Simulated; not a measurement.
# GaAlH3Cl: results and run times by method

GaAlH3Cl has 6 atoms, and is taken here as neutral and with spin multiplicity 1. A run at the CCSD(T)/def2-TZVP level (140 basis functions) took 14 s, on 1 thread of an Intel Xeon 6975P-C (Granite Rapids). Every run below took under a minute.

Neighbour distances: Ga–Al 2.73 Å, Al–Cl 2.21 Å, Al–H 1.58 to 1.69 Å. Single points, computed with an electronic-structure code. Each run used 1 thread of an Intel Xeon 6975P-C (Granite Rapids).
- PBE0 (def2-TZVPD, 170 functions; also forces): 6.3 s; energy −2628.84887 hartree, HOMO–LUMO gap 6.00 eV, dipole 2.89 D
- CCSD(T) (def2-TZVP, 140 functions; 19 frozen orbitals): 14 s; energy −2627.03631 hartree, correlation energy −0.54049 hartree

No cost ratio is given, since the runs differ in settings.

Another geometry was used too. Neighbour distances: Ga–Al 2.67 Å, Al–Cl 2.02 Å, Al–H 1.66 Å. Single point, run with an electronic-structure code. Settings: def2-SVP (83 functions); no search from other starts. r²SCAN-D4 took 1.7 s on 1 thread of an Intel Xeon 6975P-C (Granite Rapids). Result: energy −2628.80176 hartree, HOMO–LUMO gap 4.90 eV.

The CCSD(T)/def2-TZVP run was launched with `dft run input.yaml --threads 1 --pin off --max-ram 2610MiB --events-out events.jsonl --progress --plain --runs-dir runs`.

Each time is the wall time of a single run on a host shared with other jobs, which makes it rough. The times of the program are those of a development build of December 2026. Unless noted, its times include a search for a lower state from other starts. Results belong to these settings; their convergence is not shown here.
